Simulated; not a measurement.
# CH6AlGaO at 11 levels of theory: results, times and hardware

CH6AlGaO has 10 atoms, and is taken here as neutral and with spin multiplicity 1. A run at the CCSD(T)/def2-TZVPP level (236 basis functions) took 2.1 min, on 4 threads of an Arm Neoverse V2. Every run below took under five minutes.

Neighbour distances include: Ga–Al 2.83 Å, Ga–O 2.25 Å, Ga–C 2.01 Å, Al–O 1.74 Å. Single points, computed with an electronic-structure code. Each run used 4 threads of an Arm Neoverse V2.

| Method | Basis | Energy (hartree) | Correlation energy (hartree) | HOMO–LUMO gap (eV) | Dipole (D) | Wall time | Notes |
| --- | --- | --- | --- | --- | --- | --- | --- |
| LDA | def2-TZVPP (236 functions) | −2279.30669 | – | 4.06 | – | 1.4 s |  |
| BLYP-D4 | def2-TZVPP (236 functions) | −2284.37492 | – | 4.09 | – | 2.5 s |  |
| B97M-V | def2-TZVPP (236 functions) | −2283.88916 | – | 4.57 | – | 8.5 s |  |
| r²SCAN-D4 | def2-TZVPP (236 functions) | −2284.23310 | – | 4.72 | 2.73 | 6.0 s | also forces |
| HSE06-D4 | def2-TZVPP (236 functions) | −2283.82028 | – | 5.27 | – | 3.6 s |  |
| PBE0-D4 | def2-TZVPP (236 functions) | −2283.83379 | – | 6.04 | – | 3.3 s |  |
| r²SCANh-D4 | def2-TZVPP (236 functions) | −2284.21446 | – | 5.39 | – | 6.0 s |  |
| PBE-QIDH | def2-TZVPP (236 functions) | −2283.39123 | – | – | – | 6.0 s | 16 frozen orbitals |
| MP2 | def2-QZVPP (453 functions) | −2282.57359 | −1.02289 | – | – | 25 s | 16 frozen orbitals |
| RPA@PBE | def2-TZVPP (236 functions) | −2282.63677 | −1.20573 | – | – | 6.5 s | 16 frozen orbitals |
| CCSD(T) | def2-TZVPP (236 functions) | −2282.29132 | −0.79365 | – | – | 2.1 min | 16 frozen orbitals |

With matching settings and hardware, PBE-QIDH/def2-TZVPP took about 4.3 times as long as LDA/def2-TZVPP, RPA@PBE/def2-TZVPP about 4.6 times and CCSD(T)/def2-TZVPP about 88 times. No ratio to LDA/def2-TZVPP is drawn for r²SCAN-D4/def2-TZVPP or MP2/def2-QZVPP, since the runs differ in settings.

The CCSD(T)/def2-TZVPP run was launched with `dft run in.yaml --threads 4 --pin off --events-out ev --progress --plain --max-ram 10444MiB`.

Each time is the wall time of a single run on a shared host, where other jobs can slow it. The program was a development build of December 2026, and later builds may differ in speed. Unless noted, its times include a search for a lower state from other starts. Results belong to these settings; their convergence is not shown here.
